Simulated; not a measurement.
# C19H30O2S: results and run times by method

C19H30O2S has 52 atoms, and is taken here with a charge of −1 and with spin multiplicity 2. A run at the B2PLYP/def2-TZVP level (868 basis functions) took 11 s, on one NVIDIA H100 GPU and 2 threads of an AMD EPYC 7R13 (Zen 3), building on an earlier run. Every run below took under a minute.

Neighbour distances: C–S 1.80 to 1.83 Å, C–O 1.22 to 1.42 Å, C–C 1.40 to 1.54 Å, C–H 1.10 to 1.12 Å. Single points, computed with an electronic-structure code. Settings: def2-TZVP (868 functions); unrestricted; density fitting. Hardware for each run: one NVIDIA H100 GPU and 2 threads of an AMD EPYC 7R13 (Zen 3).
- PBE-D4 (no search from other starts; started from an earlier run): 7.0 s; energy −1289.78669 hartree
- B97M-V: 39 s; energy −1290.95070 hartree
- PBE0-D4 (no search from other starts): 10 s; energy −1289.89764 hartree
- B2PLYP (26 frozen orbitals; no search from other starts; started from an earlier run): 11 s; energy −1290.09234 hartree

No ratio to PBE-D4 is drawn for B97M-V, PBE0-D4 or B2PLYP, because of different settings or a start from an earlier run. The highest filled level lies above zero in at least one run, where the extra charge is then held only by the finite basis.

The B2PLYP run was launched with `dft run in.yaml --threads 2 --pin off --events-out ev --progress --plain --max-ram 31744MiB --backend cuda --devices 0, --max-vram 18GiB`.

Times are wall-clock times, each measured once on a host shared with other jobs, which makes it rough. Other jobs may have used the GPU too. The program was a development build of December 2026, and later builds may differ in speed. Unless noted, its times include a search for a lower state from other starts. Results belong to these settings; their convergence is not shown here.
